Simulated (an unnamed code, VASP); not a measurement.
# What r²SCAN cost for BeCu2O2

The system is a crystal of composition BeCu2O2. A relaxation of cell and atoms at the r²SCAN+rVV10 level (5 atoms, 10×10×10 k mesh) finished in 2.6 h in VASP, with 1 MPI rank on an Intel Xeon.

Starting cell: 5 atoms, space group I4/mmm, edges of 5.771 Å, angles of 148.8°, 148.8° and 44.7°, 10.27 Å³ per atom. Relaxation of cell and atoms, computed with VASP 6.6.1. Settings: plane waves to 660 eV with PAW (Be, Cu, O); a 10×10×10 k mesh; no spin polarisation. r²SCAN+rVV10 took 2.6 h with 1 MPI rank on an Intel Xeon. Result: relaxed volume 10.27 Å³/atom, no gap.

The time of r²SCAN+rVV10 includes a first relaxation with PBE, which took 34 min.

Starting cell: 5 atoms, space group I4/mmm, edges of 5.398 Å, angles of 138.4°, 138.4° and 60.3°, 13.74 Å³ per atom. Relaxation of cell and atoms, computed with the unnamed code. Settings: plane waves to 420 eV with PAW; an 8×8×8 k mesh; no spin polarisation; PBEsol. Result: relaxed volume 10.46 Å³/atom, no gap.

Each step of the r²SCAN+rVV10 run was launched with `mpirun -np 1 vasp_std > vasp.out`.

Each time is the wall time of a single run on a host shared with other jobs, which makes it rough. The results hold for the settings shown, and need not be converged.
